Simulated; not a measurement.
# Al35CN36 at 3 levels of theory: results, times and hardware

The system is a supercell of composition Al35CN36 with a charge of +1 per cell. A run at the HSE06 level (72 atoms, 1×1×1 shifted k mesh) finished in 80 s, on 8 threads of an Arm Neoverse V2, building on an earlier run. Every run below took under five minutes.

Cell: 72 atoms, edges of 9.389, 9.389 and 10.035 Å, angles of 90°, 90° and 120°, 10.64 Å³ per atom. Single points with forces, computed with an electronic-structure code. Settings: no spin polarisation. Hardware for each run: 8 threads of an Arm Neoverse V2.
- PBE (plane waves to 420 eV with PAW (an earlier set); 2×2×2 shifted mesh; started from an earlier run; also populations and analysis of states): 24 s; gap 4.15 eV, largest force 0.109 eV/Å
- r²SCAN (plane waves to 500 eV with PAW (an earlier set); 1×1×1 shifted mesh): 10 s; gap 5.11 eV, largest force 0.199 eV/Å
- HSE06 (plane waves to 420 eV with PAW (an earlier set); 1×1×1 shifted mesh; started from an earlier run; also populations and analysis of states): 80 s; gap 5.91 eV, largest force 0.131 eV/Å

No ratio to PBE is drawn for r²SCAN or HSE06, since the runs differ in settings.

The HSE06 run was launched with `dft run input.yaml --threads 8 --pin off --max-ram 19783MiB --backend cpu --events-out ev --progress --plain --runs-dir out`.

Times are wall-clock times, each measured once on a host shared with other jobs, which makes it rough. The program was a development build of December 2026, and later builds may differ in speed. Gaps lie between the cell's highest filled and lowest empty level on the k mesh. The 1×1×1 mesh is coarse, and a denser one would cost more. The results hold for the settings shown, and need not be converged.
